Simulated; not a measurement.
# Timings for GeS2: PBE, CCSD(T) and more

GeS2 has 3 atoms, and is taken here with a charge of −1 and with spin multiplicity 4, which need not be its ground state. A run at the CCSD(T)/def2-TZVPPD level (156 basis functions) took 19 s, on 4 threads of an Arm Neoverse V1, building on an earlier run. Every run below took under a minute.

Neighbour distances: Ge–S 2.21 Å. Single points, run with an electronic-structure code. Settings: unrestricted; no search from other starts; started from an earlier run. Each one ran with 4 threads of an Arm Neoverse V1.

| Method | Basis | Energy (hartree) | Correlation energy (hartree) | Wall time | Notes |
| --- | --- | --- | --- | --- | --- |
| PBE-D4 | def2-TZVPD (146 functions) | −2872.79747 | – | 2.0 s |  |
| r²SCAN-D4 | def2-TZVPD (146 functions) | −2873.38173 | – | 5.5 s |  |
| HF | def2-TZVPD (146 functions) | −2870.48236 | – | 4.3 s |  |
| BHLYP-D4 | def2-TZVPD (146 functions) | −2873.41653 | – | 8.0 s |  |
| PBE0-D4 | def2-TZVPD (146 functions) | −2872.90275 | – | 3.5 s |  |
| ωB97M-V | def2-TZVPD (146 functions) | −2873.27372 | – | 24 s |  |
| B2PLYP | def2-TZVPD (146 functions) | −2872.81379 | – | 6.5 s | 19 frozen orbitals |
| MP2 | def2-TZVPD (146 functions) | −2871.00947 | −0.52707 | 2.3 s | 19 frozen orbitals |
| RPA@PBE | def2-TZVPD (146 functions) | −2871.32295 | −0.90923 | 3.0 s | 19 frozen orbitals |
| CCSD(T) | def2-TZVPPD (156 functions) | −2871.08705 | −0.60457 | 19 s | 19 frozen orbitals |

No ratio to PBE-D4/def2-TZVPD is drawn for the higher levels, because of different settings or a start from an earlier run. The highest filled level lies above zero in at least one run, where the extra charge is then held only by the finite basis. The T1 diagnostic reaches 0.046, so coupled cluster is less dependable here than usual.

The CCSD(T)/def2-TZVPPD run was launched with `dft run in.yaml --threads 4 --pin off --events-out ev --progress --plain --max-ram 3916MiB`.

Each time is the wall time of a single run on a shared host, where other jobs can slow it. The times of the program are those of a development build of December 2026. Results belong to these settings; their convergence is not shown here.
